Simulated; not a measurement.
The cost of calculations on C3H3F

C3H3F has 7 atoms, and is taken here as neutral and with spin multiplicity 1. A run at the CCSD(T)/def2-TZVPP level (166 basis functions) took 38 s, on 2 threads of an Arm Neoverse V1. Every run below took under a minute.

Neighbour distances: C–F 1.37 Å, C–C 1.29 to 1.51 Å, C–H 1.08 to 1.09 Å. Single points, computed with an electronic-structure code. Settings: def2-TZVPP (166 functions). Hardware for each run: 2 threads of an Arm Neoverse V1.

Method     Energy (hartree)  Correlation energy (hartree)  HOMO–LUMO gap (eV)  Wall time  Notes
PBE-D4     −215.64707        –                             –                   1.5 s
r²SCAN-D4  −215.77938        –                             –                   2.9 s
B3LYP-D4   −215.90787        –                             –                   1.9 s
PBE0-D4    −215.65543        –                             5.79                1.9 s
ωB97M-V    −215.82481        –                             –                   6.5 s
CCSD(T)    −215.48978        −0.75214                      –                   38 s       4 frozen orbitals

At the same numerical settings on the same kind of machine, r²SCAN-D4 took about 1.9 times as long as PBE-D4, ωB97M-V about 4.3 times and CCSD(T) about 25 times.

The CCSD(T) run was launched with:
    dft run in.yaml --threads 2 --pin off --events-out ev --progress --plain --max-ram 4352MiB

Times are wall-clock times, each measured once on a shared host, where other jobs can slow it. The times of the program are those of a development build of December 2026. Unless noted, its times include a search for a lower state from other starts. Results belong to these settings; their convergence is not shown here.
